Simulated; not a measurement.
# How long does CCSD(T) take for GaSiH5O4?

GaSiH5O4 has 11 atoms, and is taken here with a charge of +1 and with spin multiplicity 2. A run at the CCSD(T)/def2-TZVPP level (284 basis functions) took 40 s, on one NVIDIA H100 GPU and 2 threads of an AMD EPYC 7R13 (Zen 3).

Neighbour distances include: Ga–Si 2.71 Å, Ga–O 1.88 to 2.20 Å, Si–O 1.60 to 1.70 Å, Ga–H 1.56 Å. Single points, run with an electronic-structure code. Settings: unrestricted. Each run used one NVIDIA H100 GPU and 2 threads of an AMD EPYC 7R13 (Zen 3).

| Method | Basis | Energy (hartree) | Correlation energy (hartree) | Wall time | Notes |
| --- | --- | --- | --- | --- | --- |
| PBE-D4 | def2-TZVPP (284 functions) | −2517.53484 | – | 11 s |  |
| r²SCAN-D4 | def2-TZVPP (284 functions) | −2518.11322 | – | 11 s |  |
| B3LYP-D4 | def2-TZVPP (284 functions) | −2518.36162 | – | 12 s |  |
| PBE0-D4 | def2-TZVPP (284 functions) | −2517.58523 | – | 8.0 s |  |
| ωB97M-V | def2-TZVPP (284 functions) | −2518.06003 | – | 12 s |  |
| B2PLYP | def2-TZVPP (284 functions) | −2517.59842 | – | 19 s | 18 frozen orbitals |
| MP2 | def2-QZVPP (537 functions) | −2516.23766 | −1.57020 | 33 s | 18 frozen orbitals |
| CCSD(T) | def2-TZVPP (284 functions) | −2515.92714 | −1.32513 | 40 s | 18 frozen orbitals |

No ratio to PBE-D4/def2-TZVPP is drawn for the higher levels, because of different settings or searches for a lower state. The T1 diagnostic reaches 0.058, so coupled cluster is less dependable here than usual. A busy host probably lengthened several of these runs.

The CCSD(T)/def2-TZVPP run was launched with `dft run in.yaml --threads 2 --pin off --events-out ev --progress --plain --max-ram 32768MiB --backend cuda --devices 0, --max-vram 18GiB`.

Each time is the wall time of a single run on a host shared with other jobs, which makes it rough. Other jobs may have used the GPU too. The program was a development build of December 2026, and later builds may differ in speed. Unless noted, its times include a search for a lower state from other starts. The results hold for the settings shown, and need not be converged.
